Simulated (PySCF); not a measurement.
Timings for C5H13AlSi: PBE, B3LYP and more

C5H13AlSi (SMILES [SiH3]C[CH]1CC[CH2][AlH]1) has 20 atoms, and is taken here as neutral and with spin multiplicity 1. An NMR calculation at the B3LYP/6-31++G** level (212 basis functions) took 27 s in PySCF, on 1 thread of an Intel Xeon 6975P-C (Granite Rapids).

Neighbour distances include: Si–C 1.90 Å, Al–C 2.00 to 2.02 Å, C–C 1.54 to 1.55 Å, Si–H 1.46 to 1.50 Å. NMR calculations, computed with PySCF 2.14.0 (with in-house routines). Settings: density fitting. Hardware for each run: 1 thread of an Intel Xeon 6975P-C (Granite Rapids).

Method  Basis                      Mean C shielding (ppm)  Mean H shielding (ppm)  HOMO–LUMO gap (eV)  Wall time  Notes
LDA     IGLO-II (258 functions)    152.5                   28.87                   3.70                33 s
PBE     pcSseg-1 (198 functions)   152.6                   29.16                   3.85                42 s       also fields on a grid
B3LYP   6-31++G** (212 functions)  165.9                   29.52                   5.35                27 s
PBE0    pcSseg-1 (198 functions)   159.8                   29.40                   5.81                32 s       also field gradients and fields on a grid

No ratio to PBE/pcSseg-1 is drawn for B3LYP/6-31++G** or PBE0/pcSseg-1, since the runs differ in settings.

Each time is the wall time of a single run on a shared host, where other jobs can slow it. Results belong to these settings; their convergence is not shown here.
